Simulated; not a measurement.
# CH6OSiTe: results and run times by method

CH6OSiTe (SMILES C[Te]O[SiH3]) has 10 atoms, and is taken here as neutral and with spin multiplicity 1. A run at the r²SCAN-D4/def2-SVP level (102 basis functions) took 3.3 s, on 2 threads of an Intel Xeon at 2.5 GHz (Skylake/Cascade Lake). Every run below took under ten seconds.

Neighbour distances include: Te–O 1.99 Å, C–Te 2.16 Å, Si–O 1.62 Å, Si–H 1.46 to 1.47 Å. Single points, computed with an electronic-structure code. Each run used 2 threads of an Intel Xeon at 2.5 GHz (Skylake/Cascade Lake).
- r²SCAN-D4 (def2-SVP, 102 functions; no search from other starts; core potential): 3.3 s; energy −674.27902 hartree
- HF (STO-3G, 52 functions): 0.94 s; energy −6947.46521 hartree

No ratio is drawn from the two times, since the runs differ in settings.

The r²SCAN-D4/def2-SVP run was launched with `dft run input.yaml --threads 2 --pin off --max-ram 4350MiB --events-out events.jsonl --progress --plain --runs-dir runs`.

Each time is the wall time of a single run on a host shared with other jobs, which makes it rough. The program was a development build of December 2026, and later builds may differ in speed. Unless noted, its times include a search for a lower state from other starts. The results hold for the settings shown, and need not be converged.
